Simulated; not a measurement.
H3SO: results and run times by method

H3SO (SMILES O[SH2+]) has 5 atoms, and is taken here with a charge of +1 and with spin multiplicity 1. A run at the CCSD(T)/def2-TZVPP level (115 basis functions) took 8.6 s, on 2 threads of an AMD EPYC.

Neighbour distances: S–O 1.58 Å, S–H 1.36 Å, O–H 0.97 Å. Single points, run with an electronic-structure code. Settings: def2-TZVPP (115 functions). Each one ran with 2 threads of an AMD EPYC.

Method     Energy (hartree)  Correlation energy (hartree)  HOMO–LUMO gap (eV)  Wall time  Notes
PBE-D4     −474.67878        –                             –                   1.5 s
r²SCAN-D4  −474.86187        –                             –                   2.8 s
B3LYP-D4   −474.94887        –                             –                   1.9 s
PBE0-D4    −474.70878        –                             8.73                1.8 s
ωB97M-V    −474.87473        –                             –                   5.0 s
CCSD(T)    −474.32636        −0.45878                      –                   8.6 s      6 frozen orbitals

On like hardware and at like settings, r²SCAN-D4 took about 1.9 times as long as PBE-D4, ωB97M-V about 3.4 times and CCSD(T) about 5.9 times.

Neighbour distances at the start: S–O 1.63 Å, S–H 1.38 Å, O–H 0.99 Å. Geometry optimisations, run with an electronic-structure code. Settings: def2-TZVP (86 functions).

Method   Energy (hartree)  Correlation energy (hartree)  Wall time  Hardware
PBE0-D4  −474.70623        –                             18 s       1 thread, Arm Neoverse N1
MP2      −474.27160        −0.40688                      65 s       1 thread, Intel Xeon at 2.5 GHz (Skylake/Cascade Lake)

No cost ratio is given, since the runs differ in hardware. A busy host probably lengthened the run of MP2.

The CCSD(T)/def2-TZVPP run was launched with:
    dft run in.yaml --threads 2 --pin off --events-out ev --progress --plain --max-ram 4352MiB

Times are wall-clock times, each measured once on a host shared with other jobs, which makes it rough. The program was a development build of December 2026, and later builds may differ in speed. Unless noted, its times include a search for a lower state from other starts. The results hold for the settings shown, and need not be converged.
